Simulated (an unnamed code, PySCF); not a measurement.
# Timings for C4H6F3P: r²SCAN, CCSD(T) and more

C4H6F3P (SMILES CCC(=P)C(F)(F)F) has 14 atoms, and is taken here as neutral and with spin multiplicity 1. A run at the CCSD(T)/def2-SVP level (146 basis functions) finished in 48 s in the unnamed code, on 4 threads of an Arm Neoverse V1.

Neighbour distances include: C–P 1.70 Å, C–F 1.35 to 1.36 Å, C–C 1.51 to 1.52 Å, P–H 1.44 Å. Single points, run with the unnamed code. Hardware for each run: 4 threads of an Arm Neoverse V1.

| Method | Basis | Energy (hartree) | Correlation energy (hartree) | Wall time | Notes |
| --- | --- | --- | --- | --- | --- |
| MP2 | def2-TZVPP (343 functions) | −795.75358 | −1.56257 | 12 s | 12 frozen orbitals |
| CCSD(T) | def2-SVP (146 functions) | −794.84543 | −1.31532 | 48 s | 12 frozen orbitals |

No ratio is drawn from the two times, since the runs differ in settings.

Another geometry was used too. Neighbour distances include: C–P 1.68 Å, C–F 1.34 to 1.35 Å, C–C 1.49 to 1.53 Å, P–H 1.40 Å. NMR calculation with field gradients, computed with PySCF 2.14.0 (with in-house routines). Settings: pcSseg-1 (173 functions); density fitting; PBE0. Result: mean C shielding 81.8 ppm, mean H shielding 28.91 ppm, HOMO–LUMO gap 5.58 eV.

Neighbour distances include: C–P 1.68 Å, C–F 1.34 to 1.35 Å, C–C 1.49 to 1.53 Å, P–H 1.40 Å. Single point, run with the unnamed code. Settings: def2-SVP (146 functions); no search from other starts. r²SCAN-D4 took 2.2 s on 4 threads of an Arm Neoverse V1. Result: energy −796.20771 hartree.

The CCSD(T)/def2-SVP run was launched with `dft run input.yaml --threads 4 --pin off --max-ram 7830MiB --events-out events.jsonl --progress --plain --runs-dir runs`.

Each time is the wall time of a single run on a shared host, where other jobs can slow it. The unnamed code was a development build of December 2026, and later builds may differ in speed. Unless noted, its times include a search for a lower state from other starts. Results belong to these settings; their convergence is not shown here.
